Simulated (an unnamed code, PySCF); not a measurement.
The cost of calculations on C3H3F3O2

C3H3F3O2 (SMILES O=COCC(F)(F)F) has 11 atoms, and is taken here as neutral and with spin multiplicity 1. A run at the CCSD(T)/def2-SVP level (127 basis functions) took 86 s in the unnamed code, on 2 threads of an Arm Neoverse N1.

Neighbour distances: C–F 1.35 Å, C–O 1.21 to 1.43 Å, C–C 1.52 Å, C–H 1.11 to 1.12 Å. Single points, computed with the unnamed code. Hardware for each run: 2 threads of an Arm Neoverse N1.

Method   Basis                       Energy (hartree)  Correlation energy (hartree)  Wall time  Notes
MP2      def2-TZVPP (290 functions)  −565.33102        −1.68470                      20 s       8 frozen orbitals
CCSD(T)  def2-SVP (127 functions)    −564.33028        −1.37268                      86 s       8 frozen orbitals

No cost ratio is given, since the runs differ in settings.

Another geometry was used too. Neighbour distances: C–F 1.33 to 1.34 Å, C–O 1.19 to 1.42 Å, C–C 1.53 Å, C–H 1.09 to 1.10 Å. NMR calculation with field gradients and fields on a grid, computed with PySCF 2.14.0 (with in-house routines). Settings: pcSseg-1 (151 functions); density fitting; PBE0. Result: mean C shielding 67.6 ppm, mean H shielding 25.71 ppm, HOMO–LUMO gap 8.58 eV.

Another geometry was used too. Neighbour distances: C–F 1.33 to 1.34 Å, C–O 1.19 to 1.42 Å, C–C 1.52 Å, C–H 1.10 Å. Single point, run with the unnamed code. Settings: def2-SVP (127 functions); no search from other starts. r²SCAN-D4 took 4.5 s on 2 threads of an Arm Neoverse N1. Result: energy −565.41992 hartree.

The CCSD(T)/def2-SVP run was launched with:
    dft run input.yaml --threads 2 --pin off --max-ram 4350MiB --events-out events.jsonl --progress --plain --runs-dir runs

Times are wall-clock times, each measured once on a host shared with other jobs, which makes it rough. The unnamed code was a development build of December 2026, and later builds may differ in speed. Unless noted, its times include a search for a lower state from other starts. Results belong to these settings; their convergence is not shown here.
